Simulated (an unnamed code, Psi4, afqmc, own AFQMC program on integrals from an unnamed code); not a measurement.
# How long does CCSDT(Q) take for CH3Al?

CH3Al has 5 atoms, and is taken here as neutral and with spin multiplicity 3, which need not be its ground state. A run at the CCSDT(Q)/cc-pVTZ level (106 basis functions) needed 20 s in the unnamed code, on one NVIDIA H100 GPU and 2 threads of an AMD EPYC 7R13 (Zen 3).

Neighbour distances: Al–C 1.99 Å, C–H 1.10 Å. Single points, run with the unnamed code. Settings: unrestricted.

| Method | Basis | Energy (hartree) | Correlation energy (hartree) | Wall time | Hardware | Notes |
| --- | --- | --- | --- | --- | --- | --- |
| BLYP | cc-pVTZ (106 functions) | −282.23350 | – | 5.5 s | 1 × NVIDIA H100 + 2 threads, AMD EPYC 7R13 (Zen 3) |  |
| PBE | cc-pVTZ (106 functions) | −282.06090 | – | 6.5 s | 1 × NVIDIA H100 + 2 threads, AMD EPYC 7R13 (Zen 3) |  |
| r²SCAN | cc-pVTZ (106 functions) | −282.20540 | – | 16 s | 1 thread, AMD EPYC 7R13 (Zen 3) |  |
| HF | cc-pVTZ (106 functions) | −281.47656 | – | 4.9 s | 1 thread, AMD EPYC 7R13 (Zen 3) |  |
| B3LYP | cc-pVTZ (106 functions) | −282.27990 | – | 7.0 s | 1 × NVIDIA H100 + 2 threads, AMD EPYC 7R13 (Zen 3) |  |
| PBE0 | cc-pVTZ (106 functions) | −282.09244 | – | 16 s | 1 thread, AMD EPYC 7R13 (Zen 3) |  |
| ωB97M-V | cc-pVTZ (106 functions) | −282.20237 | – | 42 s | 1 thread, AMD EPYC 7R13 (Zen 3) |  |
| B2PLYP | cc-pVTZ (106 functions) | −282.09670 | – | 8.0 s | 1 × NVIDIA H100 + 2 threads, AMD EPYC 7R13 (Zen 3) | 6 frozen orbitals |
| RPA@PBE | cc-pVTZ (106 functions) | −281.87812 | −0.42158 | 9.0 s | 1 × NVIDIA H100 + 2 threads, AMD EPYC 7R13 (Zen 3) | 6 frozen orbitals |
| CCSD(T) | cc-pVTZ (106 functions) | −281.72727 | −0.25070 | 14 s | 1 × NVIDIA H100 + 2 threads, AMD EPYC 7R13 (Zen 3) | 6 frozen orbitals; also forces |
| CCSD(T) | def2-QZVPP (217 functions) | −281.74492 | −0.26219 | 10 s | 1 × NVIDIA H100 + 1 thread, AMD EPYC 7R13 (Zen 3) | 6 frozen orbitals |
| CCSDT(Q) | cc-pVTZ (106 functions) | −281.72845 | −0.25189 | 20 s | 1 × NVIDIA H100 + 2 threads, AMD EPYC 7R13 (Zen 3) | 6 frozen orbitals |

No ratio to PBE/cc-pVTZ is drawn for the higher levels, because of different hardware or settings or searches for a lower state. CCSDT(Q)/cc-pVTZ lies 1.18 millihartree below CCSD(T)/cc-pVTZ.

The geometry is the same as above. Single point, computed with afqmc (an in-house AFQMC program). Settings: cc-pVTZ (106 functions); unrestricted; 10 correlated electrons; integrals made beforehand. AFQMC/CISD (phaseless, with the CISD trial state; statistical error 0.19 millihartree) result: energy −281.72809 hartree.

Neighbour distances: Al–C 1.99 Å, C–H 1.10 Å. Single points, computed with Psi4 1.11. Settings: cc-pVTZ (106 functions); unrestricted.

| Method | Energy (hartree) | Correlation energy (hartree) | Dipole (D) | Notes |
| --- | --- | --- | --- | --- |
| PBE | −282.06090 | – | 0.82 | also forces |
| M06-L | −282.23430 | – | 0.79 |  |
| HF | −281.47657 | – | 0.36 | also forces |
| HSE06 | −282.11048 | – | 0.69 |  |
| DSD-PBEP86 | −281.90498 | – | – | 6 frozen orbitals; density fitting for correlation |
| MP2 | −281.69491 | −0.21834 | – | 6 frozen orbitals |
| MP3 | −281.71456 | −0.23799 | – | 6 frozen orbitals |
| CCSD(T) | −281.72727 | −0.25070 | – | 6 frozen orbitals |

MP2 gives 87 % of the correlation energy of CCSD(T).

The geometry is the same as just above. Single points, computed with the unnamed code.

| Method | Basis | Energy (hartree) | Wall time | Hardware | Notes |
| --- | --- | --- | --- | --- | --- |
| PBE | cc-pVTZ (106 functions) | −282.06090 | 32 s | 1 thread, Intel Xeon 6975P-C (Granite Rapids) | unrestricted |
| SC-NEVPT2(4,4) | def2-mTZVP (50 functions) | −281.62275 | 2.3 s | 1 thread, Arm Neoverse V2 | frozen core; restricted open-shell |

No ratio is drawn from the two times, since the runs differ in hardware and settings.

The CCSDT(Q)/cc-pVTZ run was launched with `dft run in.yaml --threads 2 --pin off --events-out ev --progress --plain --max-ram 24576MiB --backend cuda --devices 0, --max-vram 18GiB`.

Times are wall-clock times, each measured once on a host shared with other jobs, which makes it rough. Other jobs may have used the GPU too. The times of the unnamed code are those of a development build of December 2026. Unless noted, its times include a search for a lower state from other starts. The results hold for the settings shown, and need not be converged.
